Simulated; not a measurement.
# How long does CCSD(T) take for Ca2O?

Ca2O has 3 atoms, and is taken here with a charge of +1 and with spin multiplicity 4, which need not be its ground state. A run at the CCSD(T)/def2-TZVPP level (103 basis functions) took 7.5 s, on 4 threads of an Arm Neoverse V1, building on an earlier run. Every run below took under a minute.

Neighbour distances: Ca–O 2.23 Å. Single points, run with an electronic-structure code. Settings: unrestricted. Each run used 4 threads of an Arm Neoverse V1.

| Method | Basis | Energy (hartree) | Correlation energy (hartree) | Wall time | Notes |
| --- | --- | --- | --- | --- | --- |
| BLYP-D4 | def2-TZVP (103 functions) | −1430.20950 | – | 6.0 s | no search from other starts; started from an earlier run |
| PBE-D4 | def2-TZVP (103 functions) | −1429.66628 | – | 6.0 s | no search from other starts; started from an earlier run |
| r²SCAN-D4 | def2-TZVP (103 functions) | −1430.07988 | – | 9.0 s | no search from other starts; started from an earlier run |
| HF | STO-3G (31 functions) | −1413.69772 | – | 0.20 s | no search from other starts |
| HSE06-D4 | def2-TZVP (103 functions) | −1429.73993 | – | 5.5 s | no search from other starts; started from an earlier run |
| PBE0-D4 | def2-TZVP (103 functions) | −1429.76004 | – | 13 s | started from an earlier run |
| r²SCAN0-D4 | def2-TZVP (103 functions) | −1430.07227 | – | 11 s | no search from other starts; started from an earlier run |
| MP2 | def2-TZVP (103 functions) | −1428.82636 | −0.55565 | 1.4 s | 11 frozen orbitals; no search from other starts; started from an earlier run |
| RPA@PBE | def2-TZVP (103 functions) | −1429.14878 | −0.91557 | 8.0 s | 11 frozen orbitals; no search from other starts; started from an earlier run |
| CCSD(T) | def2-TZVPP (103 functions) | −1428.88246 | −0.61176 | 7.5 s | 11 frozen orbitals; no search from other starts; started from an earlier run |

No ratio to PBE-D4/def2-TZVP is drawn for the higher levels, because of different settings or a start from an earlier run.

The CCSD(T)/def2-TZVPP run was launched with `dft run in.yaml --threads 4 --pin off --events-out ev --progress --plain --max-ram 3916MiB`.

Each time is the wall time of a single run on a shared host, where other jobs can slow it. The times of the program are those of a development build of December 2026. Unless noted, its times include a search for a lower state from other starts. The results hold for the settings shown, and need not be converged.
